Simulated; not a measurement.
# SiPNH5 at 3 levels of theory: results, times and hardware

SiPNH5 (SMILES N[SiH]P) has 8 atoms, and is taken here as neutral and with spin multiplicity 2. A run at the CCSD(T)/def2-SVP level (75 basis functions) took 12 s, on 1 thread of an Intel Xeon at 2.5 GHz (Skylake/Cascade Lake). Every run below took under a minute.

Neighbour distances include: Si–P 2.30 Å, Si–N 1.74 Å, P–H 1.43 Å, Si–H 1.50 Å. Single points, run with an electronic-structure code. Settings: unrestricted. Each run used 1 thread of an Intel Xeon at 2.5 GHz (Skylake/Cascade Lake).

| Method | Basis | Energy (hartree) | Correlation energy (hartree) | Wall time | Notes |
| --- | --- | --- | --- | --- | --- |
| MP2 | def2-TZVPP (185 functions) | −687.54797 | −0.47792 | 14 s | 11 frozen orbitals |
| CCSD(T) | def2-SVP (75 functions) | −687.21215 | −0.43622 | 12 s | 11 frozen orbitals |

No ratio is drawn from the two times, since the runs differ in settings.

Another geometry was used too. Neighbour distances include: Si–P 2.24 Å, Si–N 1.73 Å, P–H 1.38 to 1.39 Å, Si–H 1.47 Å. Single point, run with an electronic-structure code. Settings: def2-SVP (75 functions); unrestricted; no search from other starts. r²SCAN-D4 took 6.0 s on 1 thread of an Intel Xeon at 2.5 GHz (Skylake/Cascade Lake). Result: energy −688.25629 hartree.

The CCSD(T)/def2-SVP run was launched with `dft run input.yaml --threads 1 --pin off --max-ram 2610MiB --events-out events.jsonl --progress --plain --runs-dir runs`.

Times are wall-clock times, each measured once on a host shared with other jobs, which makes it rough. The times of the program are those of a development build of December 2026. Unless noted, its times include a search for a lower state from other starts. Results belong to these settings; their convergence is not shown here.
